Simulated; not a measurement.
How long does CCSDT(Q) take for GeSiS?

GeSiS has 3 atoms, and is taken here as neutral and with spin multiplicity 1. A run at the CCSDT(Q)/cc-pVDZ level (63 basis functions) needed 36 s, on 1 thread of an Arm Neoverse N1. Every run below took under five minutes.

Neighbour distances: Ge–Si 2.31 Å, Si–S 1.94 Å. Single points, computed with an electronic-structure code. Settings: cc-pVDZ (63 functions). Each run used 1 thread of an Arm Neoverse N1.

Method    Energy (hartree)  Correlation energy (hartree)  Dipole (D)  Wall time  Notes
BLYP      −2764.70134       –                             –           28 s       unrestricted
PBE       −2764.00924       –                             –           28 s       unrestricted
r²SCAN    −2764.57197       –                             1.69        72 s       unrestricted; also forces
HF        −2761.77927       –                             –           11 s       unrestricted
B3LYP     −2764.71232       –                             –           33 s       unrestricted
PBE0      −2764.11151       –                             1.88        28 s       unrestricted; also forces
ωB97X-V   −2764.31207       –                             –           61 s       unrestricted
B2PLYP    −2763.95253       –                             –           30 s       24 frozen orbitals; unrestricted
RPA@PBE   −2762.21023       −0.47012                      –           40 s       24 frozen orbitals; unrestricted
CCSD(T)   −2762.09132       −0.31205                      –           17 s       24 frozen orbitals; unrestricted; no search from other starts; also forces
CCSDT(Q)  −2762.08083       −0.33350                      –           36 s       24 frozen orbitals

No ratio to PBE is drawn for the higher levels, because of different settings or searches for a lower state. ⟨S²⟩ of the unrestricted determinant reaches 1.02, against 0.00 for a pure spin state.

The CCSDT(Q) run was launched with:
    dft run in.yaml --threads 1 --pin off --events-out ev --progress --plain --max-ram 2393MiB

Times are wall-clock times, each measured once on a host shared with other jobs, which makes it rough. The times of the program are those of a development build of December 2026. Unless noted, its times include a search for a lower state from other starts. Results belong to these settings; their convergence is not shown here.
